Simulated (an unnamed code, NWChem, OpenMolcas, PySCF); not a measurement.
C2H3Cl2Si at 13 levels of theory: results, times and hardware

C2H3Cl2Si has 8 atoms, and is taken here with a charge of +1 and with spin multiplicity 1. A run at the CCSD(T)/def2-SVP level (97 basis functions) needed 30 s in the unnamed code, on 1 thread of an Arm Neoverse V1.

Neighbour distances include: Si–Cl 2.05 Å, Si–C 1.85 Å, C–C 1.30 Å, Si–H 1.47 Å. Single points, computed with the unnamed code. Settings: def2-SVP (97 functions). Each run used 1 thread of an Arm Neoverse V1.

Method   Energy (hartree)  Correlation energy (hartree)  HOMO–LUMO gap (eV)  Wall time  Notes
PBE      −1286.50740       –                             0.50                9.6 s
revPBE   −1286.88823       –                             0.51                10 s
r²SCAN   −1287.00253       –                             0.73                20 s
HF       −1284.66113       –                             9.33                3.6 s
B3LYP    −1287.17660       –                             1.83                9.9 s
PBE0     −1286.60928       –                             2.29                11 s
ωB97M-V  −1287.03686       –                             6.55                1.8 min
B2PLYP   −1286.62353       –                             –                   17 s       17 frozen orbitals
MP2      −1285.25148       −0.59034                      –                   4.8 s      17 frozen orbitals
RPA@PBE  −1285.61058       −1.02251                      –                   21 s       17 frozen orbitals
CCSD(T)  −1285.33264       −0.67150                      –                   30 s       17 frozen orbitals

With matching settings and hardware, B2PLYP took about 1.7 times as long as B3LYP. No ratio to B3LYP is drawn for MP2, RPA@PBE or CCSD(T), because of different settings or searches for a lower state. MP2 gives 88 % of the correlation energy of CCSD(T).

The geometry is the same as above. Single points, run with PySCF 2.14.0. Settings: def2-SVP (97 functions). Each one ran with 1 thread of an Intel Xeon at 2.7 GHz.

Method  Energy (hartree)  HOMO–LUMO gap (eV)  Notes
BLYP    −1287.09255       0.44
r²SCAN  −1287.00252       0.72
PBE0    −1286.60928       2.29
B2PLYP  −1286.62353       –                   17 frozen orbitals

The geometry is the same as above. Single points, computed with OpenMolcas 26.06. Settings: def2-SVP (97 functions). Hardware for each run: 1 thread of an Intel Xeon 6975P-C (Granite Rapids).

Method  Energy (hartree)  Correlation energy (hartree)  HOMO–LUMO gap (eV)  Notes
PBE     −1286.50740       –                             0.50
r²SCAN  −1287.00250       –                             0.72
HF      −1284.66113       –                             9.33
PBE0    −1286.60928       –                             2.29
B2PLYP  −1286.62353       –                             –                   17 frozen orbitals
MP2     −1285.25148       −0.59034                      –                   17 frozen orbitals

The geometry is the same as above. Single points, computed with NWChem 7.3.0. Settings: def2-SVP (97 functions). Hardware for each run: 1 thread of an AMD EPYC 9R45 (Zen 5).

Method   Energy (hartree)  Correlation energy (hartree)  HOMO–LUMO gap (eV)  Notes
SVWN5    −1282.28714       –                             0.52
HF       −1284.66113       –                             9.33
PBE0     −1286.60928       –                             –
MP2      −1285.25148       −0.59034                      –                   17 frozen orbitals
CCSD(T)  −1285.33264       −0.67150                      –                   17 frozen orbitals

MP2 gives 88 % of the correlation energy of CCSD(T).

The CCSD(T) (unnamed code) run was launched with:
    dft run run.yaml --threads 1 --pin off --max-ram 3480MiB --events-out events.jsonl --progress --plain --runs-dir runs

Each time is the wall time of a single run on a shared host, where other jobs can slow it. The times of the unnamed code are those of a development build of December 2026. Unless noted, its times include a search for a lower state from other starts. Results belong to these settings; their convergence is not shown here.
